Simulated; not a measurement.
# Ga32CSb31: results and run times by method

The system is a supercell of composition Ga32CSb31 with a charge of +1 per cell. A run at the HSE06 level (64 atoms, 1×1×1 shifted k mesh) needed 2.0 min, on one NVIDIA GB200 GPU and 8 threads of an Arm Neoverse V2. Every run below took under five minutes.

Cell: 64 atoms, edges of 12.227 Å, angles of 90°, 28.56 Å³ per atom. Single point with forces, populations and analysis of states, run with an electronic-structure code. Settings: plane waves to 420 eV with PAW; a 1×1×1 shifted k mesh; spin-polarised; symmetry off. HSE06 took 2.0 min on one NVIDIA GB200 GPU and 8 threads of an Arm Neoverse V2. Result: largest force 0.040 eV/Å.

At one k point in this cell, the results of HSE06 may be off.

Starting cell: 64 atoms, edges of 12.227 Å, angles of 90°, 28.56 Å³ per atom. Its atoms' positions may differ from those above. Relaxation of the atoms, computed with an electronic-structure code. Further output: populations. Settings: plane waves to 420 eV with PAW; a 1×1×1 shifted k mesh; no spin polarisation; symmetry off. PBEsol took 15 s on one NVIDIA GB300 GPU and 8 threads of an Arm Neoverse V2. Result: gap 0.03 eV.

The HSE06 run was launched with `dft run in.yaml --threads 8 --pin off --max-ram 118750MiB --runs-dir r --events-out ev --progress --plain --backend cuda --devices 0, --max-vram 170GiB`.

Times are wall-clock times, each measured once on a host shared with other jobs, which makes it rough. Other jobs may have used the GPU too. The program was a development build of December 2026, and later builds may differ in speed. With spin, its times can include a search for a lower state. Gaps lie between the cell's highest filled and lowest empty level on the k mesh. Results belong to these settings; their convergence is not shown here.
